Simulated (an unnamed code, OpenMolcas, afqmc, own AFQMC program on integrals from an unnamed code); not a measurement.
# How long does CCSD(T) take for CH3O?

CH3O has 5 atoms, and is taken here as neutral and with spin multiplicity 4, which need not be its ground state. A run at the CCSD(T)/def2-QZVPP level (204 basis functions) finished in 59 s in the unnamed code, on 4 threads of an Arm Neoverse V1.

Neighbour distances: C–O 1.36 Å, C–H 1.10 Å. Single points, run with the unnamed code. Settings: unrestricted.

| Method | Basis | Energy (hartree) | Correlation energy (hartree) | Wall time | Hardware | Notes |
| --- | --- | --- | --- | --- | --- | --- |
| PBE | cc-pVDZ (43 functions) | −114.64140 | – | 1.4 s | 1 thread, Arm Neoverse V2 |  |
| B97M-V | cc-pVDZ (43 functions) | −114.74183 | – | 3.8 s | 1 thread, Arm Neoverse V2 |  |
| r²SCAN | cc-pVDZ (43 functions) | −114.71000 | – | 1.5 s | 1 thread, Intel Xeon 6975P-C (Granite Rapids) |  |
| HF | cc-pVDZ (43 functions) | −114.12571 | – | 0.42 s | 1 thread, Arm Neoverse V2 |  |
| B3LYP | cc-pVDZ (43 functions) | −114.76937 | – | 2.0 s | 1 thread, Arm Neoverse V2 |  |
| PBE0 | cc-pVDZ (43 functions) | −114.63588 | – | 1.5 s | 1 thread, Intel Xeon 6975P-C (Granite Rapids) |  |
| ωB97M-V | cc-pVDZ (43 functions) | −114.70149 | – | 6.0 s | 1 thread, Intel Xeon 6975P-C (Granite Rapids) |  |
| PBE-QIDH | cc-pVDZ (43 functions) | −114.57486 | – | 3.7 s | 1 thread, Arm Neoverse V2 | 2 frozen orbitals |
| MP2 | 6-31G (24 functions) | −114.20799 | −0.16548 | 0.30 s | 1 thread, Arm Neoverse V2 | 2 frozen orbitals; also forces |
| RPA@PBE | cc-pVDZ (43 functions) | −114.61637 | −0.53137 | 4.0 s | 1 thread, Arm Neoverse V2 | 2 frozen orbitals |
| CCSD(T) | cc-pVDZ (43 functions) | −114.45782 | −0.33211 | 5.5 s | 1 thread, Arm Neoverse V2 | 2 frozen orbitals; also forces |
| CCSD(T) | def2-TZVPP (104 functions) | −114.58927 | −0.40360 | 19 s | 1 × NVIDIA H100 + 1 thread, AMD EPYC 7R13 (Zen 3) | 2 frozen orbitals |
| CCSD(T) | def2-QZVPP (204 functions) | −114.63641 | −0.42254 | 59 s | 4 threads, Arm Neoverse V1 | 2 frozen orbitals |
| CCSDT(Q) | cc-pVDZ (43 functions) | −114.46038 | −0.33467 | 37 s | 1 thread, Arm Neoverse V2 | 2 frozen orbitals |

No ratio to PBE/cc-pVDZ is drawn for the higher levels, because of different hardware or settings or searches for a lower state. CCSDT(Q)/cc-pVDZ lies 2.56 millihartree below CCSD(T)/cc-pVDZ. The T1 diagnostic reaches 0.048, so coupled cluster is less dependable here than usual.

The geometry is the same as above. Single point, run with afqmc (an in-house AFQMC program). Settings: cc-pVDZ (43 functions); unrestricted; 13 correlated electrons; integrals made beforehand. AFQMC/HF (phaseless, with the HF trial state; statistical error 2.28 millihartree) result: energy −114.46255 hartree.

Another geometry was used too. Neighbour distances: C–O 1.36 Å, C–H 1.10 to 1.11 Å. Single points, run with OpenMolcas 26.06. Settings: STO-3G (13 functions). Each one ran with 1 thread of an Arm Neoverse V1.

| Method | Energy (hartree) | Dipole (D) | Notes |
| --- | --- | --- | --- |
| PBE | −112.96549 | 0.49 | unrestricted |
| r²SCAN | −113.05774 | 0.59 | unrestricted |
| HF | −112.53694 | 1.29 | unrestricted |
| B3LYP | −113.10029 | 0.65 | unrestricted |
| CCSD(T) | −112.60988 | – | 2 frozen orbitals; restricted open-shell |

The geometry is the same as just above. Single point, computed with the unnamed code. Settings: ANO-RCC-MB (13 functions); unrestricted; density fitting; scalar-relativistic; low accuracy setting. full CI (2 frozen orbitals) took 1.1 s on 1 thread of an AMD EPYC 7R43 (Zen 3). Result: energy −114.06339 hartree.

The CCSD(T)/def2-QZVPP run was launched with `dft run in.yaml --threads 4 --pin off --events-out ev --progress --plain --max-ram 9574MiB`.

Times are wall-clock times, each measured once on a host shared with other jobs, which makes it rough. Other jobs may have used the GPU too. The times of the unnamed code are those of a development build of December 2026. Unless noted, its times include a search for a lower state from other starts. Results belong to these settings; their convergence is not shown here.
